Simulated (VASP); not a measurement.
# Cs2Zr2Ru at 2 levels of theory: results, times and hardware

The system is a crystal of composition Cs2Zr2Ru. A run at the r²SCAN level (5 atoms, 12×12×4 k mesh) needed 32 min in VASP, with 1 MPI rank on an AMD EPYC (Zen 5).

Cell: 5 atoms, space group P-3m1, edges of 4.224, 4.224 and 13.590 Å, angles of 90°, 90° and 120°, 42.00 Å³ per atom. Single points with forces and stress, run with VASP 6.6.1. Settings: a 12×12×4 k mesh; no spin polarisation.
- PBE (plane waves to 520 eV with PAW (Cs_sv, Ru_pv, Zr_sv); also fields on a grid): 11 min with 1 MPI rank on an Intel Xeon 6975P-C (Granite Rapids); no gap, pressure 0.0 GPa, largest force 0.010 eV/Å
- r²SCAN (plane waves to 550 eV with PAW (Cs_sv, Ru_pv, Zr_sv)): 32 min with 1 MPI rank on an AMD EPYC (Zen 5); no gap, pressure −0.5 GPa, largest force 0.154 eV/Å

No ratio is drawn from the two times, since the runs differ in hardware and settings. The time of r²SCAN includes a first step with PBE, which took 6.9 min. A busy host probably lengthened the run of PBE.

Each step of the r²SCAN run was launched with `mpirun -np 1 vasp_std > vasp.out`.

Times are wall-clock times, each measured once on a shared host, where other jobs can slow it. The results hold for the settings shown, and need not be converged.
